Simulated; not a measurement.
The cost of calculations on C7H6O2

C7H6O2 (SMILES O=COc1ccccc1) has 15 atoms, and is taken here as neutral and with spin multiplicity 3, which need not be its ground state. A run at the BHLYP/cc-pVDZ level (156 basis functions) needed 14 s, on 2 threads of an AMD EPYC 7R13 (Zen 3). Every run below took under a minute.

Neighbour distances: C–O 1.19 to 1.39 Å, C–C 1.38 to 1.39 Å, C–H 1.08 to 1.10 Å. Single point, computed with an electronic-structure code. Settings: cc-pVDZ (156 functions); unrestricted. BHLYP took 14 s on 2 threads of an AMD EPYC 7R13 (Zen 3). Result: energy −420.43078 hartree.

Another geometry was used too. Neighbour distances: C–O 1.13 to 1.48 Å, C–C 1.32 to 1.43 Å, C–H 1.08 to 1.13 Å. The geometry need not be a minimum. Single point with forces, run with an electronic-structure code. Settings: 6-31G (93 functions); restricted open-shell; density fitting. r²SCANh took 43 s on 2 threads of an AMD EPYC 7R13 (Zen 3). Result: energy −420.19476 hartree, dipole 2.53 D.

The BHLYP/cc-pVDZ run was launched with:
    dft run in.yaml --threads 2 --pin off --events-out ev --progress --plain --max-ram 32768MiB --backend cpu

Each time is the wall time of a single run on a host shared with other jobs, which makes it rough. The times of the program are those of a development build of December 2026. Unless noted, its times include a search for a lower state from other starts. The results hold for the settings shown, and need not be converged.
